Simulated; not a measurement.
# Timings for C2H3Be: r²SCAN, CCSD(T) and more

C2H3Be (SMILES [Be][CH]=C) has 6 atoms, and is taken here as neutral and with spin multiplicity 2. A run at the CCSD(T)/def2-TZVP level (99 basis functions) finished in 18 s, on 1 thread of an Arm Neoverse V2. Every run below took under a minute.

Neighbour distances: C–C 1.35 Å, Be–C 1.69 Å, C–H 1.10 Å. Single points, run with an electronic-structure code. Settings: unrestricted. Hardware for each run: 1 thread of an Arm Neoverse V2.

| Method | Basis | Energy (hartree) | Correlation energy (hartree) | Dipole (D) | Wall time | Notes |
| --- | --- | --- | --- | --- | --- | --- |
| PBE0 | def2-TZVPD (123 functions) | −92.56671 | – | 0.50 | 4.2 s | also forces |
| CCSD(T) | def2-TZVP (99 functions) | −92.48111 | −0.40778 | – | 18 s | 2 frozen orbitals |

No cost ratio is given, since the runs differ in settings.

Another geometry was used too. Neighbour distances: C–C 1.33 Å, Be–C 1.72 Å, C–H 1.08 to 1.09 Å. Single point, computed with an electronic-structure code. Settings: def2-SVP (52 functions); unrestricted; no search from other starts. r²SCAN-D4 took 1.9 s on 1 thread of an Arm Neoverse V2. Result: energy −92.52730 hartree.

The CCSD(T)/def2-TZVP run was launched with `dft run input.yaml --threads 1 --pin off --max-ram 2610MiB --events-out events.jsonl --progress --plain --runs-dir runs`.

Times are wall-clock times, each measured once on a shared host, where other jobs can slow it. The program was a development build of December 2026, and later builds may differ in speed. Unless noted, its times include a search for a lower state from other starts. The results hold for the settings shown, and need not be converged.
